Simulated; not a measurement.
CH4F2O2SW: results and run times by method

CH4F2O2SW has 11 atoms, and is taken here as neutral and with spin multiplicity 1. A run at the r²SCAN-D4/def2-SVP level (140 basis functions) needed 5.1 s, on 2 threads of an Arm Neoverse V2.

Neighbour distances include: W–S 2.19 Å, W–F 1.91 Å, W–O 1.83 Å, W–C 2.60 Å. Single point, run with an electronic-structure code. Settings: def2-SVP (140 functions); no search from other starts; core potential. r²SCAN-D4 took 5.1 s on 2 threads of an Arm Neoverse V2. Result: energy −855.55211 hartree, HOMO–LUMO gap 3.87 eV.

Neighbour distances at the start include: W–S 2.27 Å, W–F 1.98 to 2.26 Å, W–O 2.21 to 2.40 Å, W–C 2.94 Å. Geometry optimisation, computed with an electronic-structure code. Settings: def2-SVP (140 functions); core potential. PBE-D4 took 85 s on 4 threads of an Arm Neoverse V1. Result: energy −855.23107 hartree, dipole 4.04 D.

The r²SCAN-D4 run was launched with:
    dft run input.yaml --threads 2 --pin off --max-ram 6090MiB --events-out events.jsonl --progress --plain --runs-dir runs

Times are wall-clock times, each measured once on a shared host, where other jobs can slow it. The program was a development build of December 2026, and later builds may differ in speed. Unless noted, its times include a search for a lower state from other starts. Results belong to these settings; their convergence is not shown here.
